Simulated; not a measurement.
# Timings for CH5B2Si: PBE, CCSD(T) and more

CH5B2Si has 9 atoms, and is taken here with a charge of +1 and with spin multiplicity 1. A run at the CCSD(T)/def2-TZVPP level (205 basis functions) took 65 s, on 2 threads of an Arm Neoverse V1. Every run below took under five minutes.

Neighbour distances include: Si–C 1.76 Å, B–Si 1.92 Å, B–C 1.40 Å, Si–H 1.76 Å. Single points, computed with an electronic-structure code. Settings: def2-TZVPP (205 functions). Each one ran with 2 threads of an Arm Neoverse V1.

| Method | Energy (hartree) | Correlation energy (hartree) | HOMO–LUMO gap (eV) | Wall time | Notes |
| --- | --- | --- | --- | --- | --- |
| PBE-D4 | −379.66422 | – | – | 3.0 s |  |
| r²SCAN-D4 | −379.86151 | – | – | 6.5 s |  |
| B3LYP-D4 | −379.99404 | – | – | 3.6 s |  |
| PBE0-D4 | −379.70465 | – | 5.82 | 3.8 s |  |
| ωB97M-V | −379.87645 | – | – | 11 s |  |
| CCSD(T) | −379.26488 | −0.52288 | – | 65 s | 8 frozen orbitals |

At the same numerical settings on the same kind of machine, r²SCAN-D4 took about 2.2 times as long as PBE-D4, ωB97M-V about 3.7 times and CCSD(T) about 22 times.

The CCSD(T) run was launched with `dft run in.yaml --threads 2 --pin off --events-out ev --progress --plain --max-ram 4352MiB`.

Each time is the wall time of a single run on a shared host, where other jobs can slow it. The program was a development build of December 2026, and later builds may differ in speed. Unless noted, its times include a search for a lower state from other starts. The results hold for the settings shown, and need not be converged.
